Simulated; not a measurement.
# Mg31BiO32: results and run times by method

The system is a supercell of composition Mg31BiO32. A run at the HSE06 level (64 atoms, 1×1×1 shifted k mesh) took 18 s, on one NVIDIA GB200 GPU and 8 threads of an Arm Neoverse V2. Every run below took under a minute.

Cell: 64 atoms, edges of 8.429 Å, angles of 90°, 9.36 Å³ per atom. Single point with forces, populations and analysis of states, computed with an electronic-structure code. Settings: plane waves to 420 eV with PAW; a 1×1×1 shifted k mesh; spin-polarised; symmetry off. HSE06 took 18 s on one NVIDIA GB200 GPU and 8 threads of an Arm Neoverse V2. Result: gap 1.57 eV, largest force 0.123 eV/Å, net moment 1.00 μB.

Starting cell: 64 atoms, edges of 8.429 Å, angles of 90°, 9.36 Å³ per atom. Its atoms' positions may differ from those above. Relaxation of the atoms, run with an electronic-structure code. Further output: populations. Settings: plane waves to 420 eV with PAW; a 1×1×1 shifted k mesh; spin-polarised; symmetry off. PBEsol took 5.4 s on one NVIDIA GB200 GPU and 8 threads of an Arm Neoverse V2. Result: gap 0.50 eV, net moment 1.00 μB.

The HSE06 run was launched with `dft run in.yaml --threads 8 --pin off --max-ram 118750MiB --runs-dir r --events-out ev --progress --plain --backend cuda --devices 0, --max-vram 170GiB`.

Times are wall-clock times, each measured once on a host shared with other jobs, which makes it rough. Other jobs may have used the GPU too. The program was a development build of December 2026, and later builds may differ in speed. With spin, its times can include a search for a lower state. Gaps lie between the cell's highest filled and lowest empty level on the k mesh. The 1×1×1 mesh is coarse, and a denser one would cost more. Results belong to these settings; their convergence is not shown here.
